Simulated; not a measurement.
# SnSiNH7: results and run times by method

SnSiNH7 (SMILES [NH3+][SnH-][SiH3]) has 10 atoms, and is taken here as neutral and with spin multiplicity 1. A run at the CCSD(T)/def2-TZVP level (160 basis functions) took 48 s, on 2 threads of an Intel Xeon Platinum 8375C (Ice Lake). Every run below took under a minute.

Neighbour distances include: Sn–Si 2.59 Å, Sn–N 2.47 Å, Sn–H 1.80 Å, Si–H 1.46 to 1.48 Å. Single points, computed with an electronic-structure code. Each one ran with 2 threads of an Intel Xeon Platinum 8375C (Ice Lake).
- r²SCAN-D4 (def2-SVP, 93 functions; no search from other starts; core potential): 1.6 s; energy −562.62679 hartree, HOMO–LUMO gap 3.28 eV
- HF (STO-3G, 48 functions): 0.67 s; energy −6306.67704 hartree

No ratio is drawn from the two times, since the runs differ in settings.

Another geometry was used too. Neighbour distances include: Sn–Si 2.69 Å, Sn–N 2.45 Å, Sn–H 1.80 Å, Si–H 1.50 to 1.51 Å. Single point, computed with an electronic-structure code. Settings: def2-TZVP (160 functions); core potential. CCSD(T) (10 frozen orbitals) took 48 s on 2 threads of an Intel Xeon Platinum 8375C (Ice Lake). Result: energy −561.56083 hartree, correlation energy −0.72495 hartree.

The CCSD(T)/def2-TZVP run was launched with `dft run input.yaml --threads 2 --pin off --max-ram 4350MiB --events-out events.jsonl --progress --plain --runs-dir runs`.

Times are wall-clock times, each measured once on a host shared with other jobs, which makes it rough. The times of the program are those of a development build of December 2026. Unless noted, its times include a search for a lower state from other starts. Results belong to these settings; their convergence is not shown here.
